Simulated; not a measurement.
# Timings for LiB32N32: r²SCAN and HSE06

The system is a supercell of composition LiB32N32 with a charge of +1 per cell. A run at the HSE06 level (65 atoms, 1×1×1 shifted k mesh) took 7.7 s, on one NVIDIA GB300 GPU and 8 threads of an Arm Neoverse V2. Every run below took under ten seconds.

Cell: 65 atoms, edges of 7.212 Å, angles of 90°, 5.77 Å³ per atom. Single points with forces, populations and analysis of states, run with an electronic-structure code. Settings: a 1×1×1 shifted k mesh; no spin polarisation; symmetry off. Hardware for each run: one NVIDIA GB300 GPU and 8 threads of an Arm Neoverse V2.
- r²SCAN (plane waves to 500 eV with PAW): 3.0 s; gap 6.48 eV, largest force 0.166 eV/Å
- HSE06 (plane waves to 420 eV with PAW): 7.7 s; gap 7.34 eV, largest force 0.093 eV/Å

No cost ratio is given, since the runs differ in settings.

The HSE06 run was launched with `dft run in.yaml --threads 8 --pin off --max-ram 76000MiB --runs-dir r --events-out ev --progress --plain --backend cuda --devices 0,`.

Times are wall-clock times, each measured once on a host shared with other jobs, which makes it rough. Other jobs may have used the GPU too. The program was a development build of December 2026, and later builds may differ in speed. Gaps lie between the cell's highest filled and lowest empty level on the k mesh. The 1×1×1 mesh is coarse, and a denser one would cost more. The results hold for the settings shown, and need not be converged.
